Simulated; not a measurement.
# What PBE and CCSD(T) cost for Li3Br3

Li3Br3 has 6 atoms, and is taken here as neutral and with spin multiplicity 1. A run at the CCSD(T)/def2-SVP level (123 basis functions) finished in 18 s, on 4 threads of an Arm Neoverse V1, building on an earlier run. Every run below took under a minute.

Neighbour distances: Li–Br 2.34 Å. Single points, computed with an electronic-structure code. Settings: no search from other starts. Each one ran with 4 threads of an Arm Neoverse V1.

| Method | Basis | Energy (hartree) | Correlation energy (hartree) | HOMO–LUMO gap (eV) | Wall time | Notes |
| --- | --- | --- | --- | --- | --- | --- |
| LDA | def2-TZVP (186 functions) | −7734.29690 | – | 5.43 | 1.2 s | started from an earlier run |
| PBE-D4 | def2-TZVP (186 functions) | −7744.15711 | – | 5.39 | 2.3 s | started from an earlier run |
| B97M-V | def2-TZVP (186 functions) | −7744.07920 | – | 5.87 | 11 s | started from an earlier run |
| r²SCAN-D4 | def2-TZVP (186 functions) | −7745.33515 | – | 6.30 | 6.0 s | started from an earlier run; also forces |
| HF | 6-31G (108 functions) | −7738.88445 | – | 11.87 | 1.1 s |  |
| BHLYP-D4 | def2-TZVP (186 functions) | −7745.38494 | – | 8.71 | 3.9 s | started from an earlier run |
| CAM-B3LYP-D4 | def2-TZVP (186 functions) | −7745.74609 | – | 9.08 | 4.9 s | started from an earlier run |
| PBE0-D4 | def2-TZVP (186 functions) | −7744.44539 | – | 7.22 | 4.2 s | started from an earlier run |
| PBE-QIDH | def2-TZVP (186 functions) | −7743.53063 | – | – | 6.5 s | 27 frozen orbitals; started from an earlier run |
| MP2 | def2-TZVP (186 functions) | −7740.93113 | −0.94682 | – | 3.1 s | 27 frozen orbitals; started from an earlier run |
| RPA@PBE | def2-TZVP (186 functions) | −7741.39685 | −1.45889 | – | 4.7 s | 27 frozen orbitals; started from an earlier run |
| CCSD(T) | def2-SVP (123 functions) | −7739.77158 | −0.74209 | – | 18 s | 27 frozen orbitals; started from an earlier run |

No ratio to PBE-D4/def2-TZVP is drawn for the higher levels, because of different settings or a start from an earlier run.

The CCSD(T)/def2-SVP run was launched with `dft run in.yaml --threads 4 --pin off --events-out ev --progress --plain --max-ram 3916MiB`.

Each time is the wall time of a single run on a host shared with other jobs, which makes it rough. The program was a development build of December 2026, and later builds may differ in speed. The results hold for the settings shown, and need not be converged.
